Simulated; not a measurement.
# C11H11Cl2NRu: results and run times by method

C11H11Cl2NRu has 26 atoms, and is taken here as neutral and with spin multiplicity 1. A run at the CCSD(T)/def2-SVP level (290 basis functions) took 20 s, on one NVIDIA H100 GPU and 2 threads of an AMD EPYC 7R13 (Zen 3), building on an earlier run.

Neighbour distances include: Ru–Cl 2.38 Å, Ru–N 2.10 Å, Ru–C 2.16 to 2.20 Å, C–N 1.35 Å. Single points, run with an electronic-structure code. Settings: no search from other starts; core potential; started from an earlier run. Each run used one NVIDIA H100 GPU and 2 threads of an AMD EPYC 7R13 (Zen 3).

| Method | Basis | Energy (hartree) | Correlation energy (hartree) | HOMO–LUMO gap (eV) | Dipole (D) | Wall time | Notes |
| --- | --- | --- | --- | --- | --- | --- | --- |
| PBE-D4 | def2-TZVP (552 functions) | −1495.26409 | – | 2.32 | – | 3.3 s | density fitting |
| r²SCAN-D4 | def2-TZVP (552 functions) | −1495.90569 | – | 2.65 | 7.71 | 7.0 s | density fitting; also forces |
| B3LYP-D4 | def2-TZVP (552 functions) | −1496.28585 | – | 3.97 | 7.93 | 7.0 s | density fitting; also forces |
| LC-ωPBE | def2-TZVP (552 functions) | −1495.57010 | – | 9.02 | – | 5.5 s | density fitting |
| PBE0-D4 | def2-TZVP (552 functions) | −1495.31676 | – | 4.39 | – | 6.0 s | density fitting |
| B2PLYP | def2-TZVP (552 functions) | −1495.36281 | – | – | – | 7.0 s | 22 frozen orbitals; density fitting |
| MP2 | def2-TZVP (552 functions) | −1493.65036 | −2.89089 | – | – | 6.0 s | 22 frozen orbitals |
| RPA@PBE | def2-TZVP (552 functions) | −1494.97016 | −4.40914 | – | – | 7.5 s | 22 frozen orbitals |
| CCSD(T) | def2-SVP (290 functions) | −1492.42087 | −2.51513 | – | – | 20 s | 22 frozen orbitals |

No ratio to PBE-D4/def2-TZVP is drawn for the higher levels, because of different settings or a start from an earlier run.

The CCSD(T)/def2-SVP run was launched with `dft run in.yaml --threads 2 --pin off --events-out ev --progress --plain --max-ram 32768MiB --backend cuda --devices 0, --max-vram 18GiB`.

Times are wall-clock times, each measured once on a host shared with other jobs, which makes it rough. Other jobs may have used the GPU too. The times of the program are those of a development build of December 2026. The results hold for the settings shown, and need not be converged.
